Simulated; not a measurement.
# CH3OSi at 6 levels of theory: results, times and hardware

CH3OSi has 6 atoms, and is taken here with a charge of −1 and with spin multiplicity 1. A run at the CCSD(T)/def2-TZVPPD level (176 basis functions) needed 27 s, on 2 threads of an Arm Neoverse V1. Every run below took under a minute.

Neighbour distances include: Si–O 1.71 Å, Si–C 1.67 Å, Si–H 1.50 Å, O–H 0.96 Å. Single points, run with an electronic-structure code. Settings: def2-TZVPPD (176 functions). Hardware for each run: 2 threads of an Arm Neoverse V1.

| Method | Energy (hartree) | Correlation energy (hartree) | HOMO–LUMO gap (eV) | Wall time | Notes |
| --- | --- | --- | --- | --- | --- |
| PBE-D4 | −404.37011 | – | – | 1.7 s |  |
| r²SCAN-D4 | −404.55641 | – | – | 3.4 s |  |
| B3LYP-D4 | −404.67620 | – | – | 2.2 s |  |
| PBE0-D4 | −404.39021 | – | 3.58 | 2.1 s |  |
| ωB97M-V | −404.57820 | – | – | 7.5 s |  |
| CCSD(T) | −403.98533 | −0.59976 | – | 27 s | 7 frozen orbitals |

On like hardware and at like settings, r²SCAN-D4 took about 2.0 times as long as PBE-D4, ωB97M-V about 4.4 times and CCSD(T) about 16 times.

The CCSD(T) run was launched with `dft run in.yaml --threads 2 --pin off --events-out ev --progress --plain --max-ram 4352MiB`.

Times are wall-clock times, each measured once on a host shared with other jobs, which makes it rough. The program was a development build of December 2026, and later builds may differ in speed. Unless noted, its times include a search for a lower state from other starts. The results hold for the settings shown, and need not be converged.
